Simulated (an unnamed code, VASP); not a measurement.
# What r²SCAN cost for BeTl

The system is a crystal of composition BeTl. A relaxation of cell and atoms at the r²SCAN level (2 atoms, 6×6×6 k mesh) needed 4.6 s in the unnamed code, on 1 thread of an AMD EPYC 7R43 (Zen 3).

Starting cell: 2 atoms, space group Pm-3m, edges of 3.218 Å, angles of 90°, 16.66 Å³ per atom. Relaxation of cell and atoms, run with the unnamed code. Settings: plane waves to 500 eV with PAW; a 6×6×6 k mesh; no spin polarisation. r²SCAN took 4.6 s on 1 thread of an AMD EPYC 7R43 (Zen 3). Result: relaxed volume 18.99 Å³/atom, no gap.

Starting cell: 2 atoms, space group Pm-3m, edges of 3.182 Å, angles of 90°, 16.10 Å³ per atom. Relaxation of cell and atoms, computed with VASP 6.6.1. Settings: plane waves to 600 eV with PAW (Be, Tl_d); a 6×6×6 k mesh; no spin polarisation; PBEsol. Result: relaxed volume 18.22 Å³/atom, no gap.

The r²SCAN run was launched with `dft run input.yaml --threads 1 --pin off --max-ram 2560MiB --backend cpu --events-out ev --progress --plain --runs-dir out`.

Times are wall-clock times, each measured once on a host shared with other jobs, which makes it rough. The times of the unnamed code are those of a development build of December 2026. The results hold for the settings shown, and need not be converged.
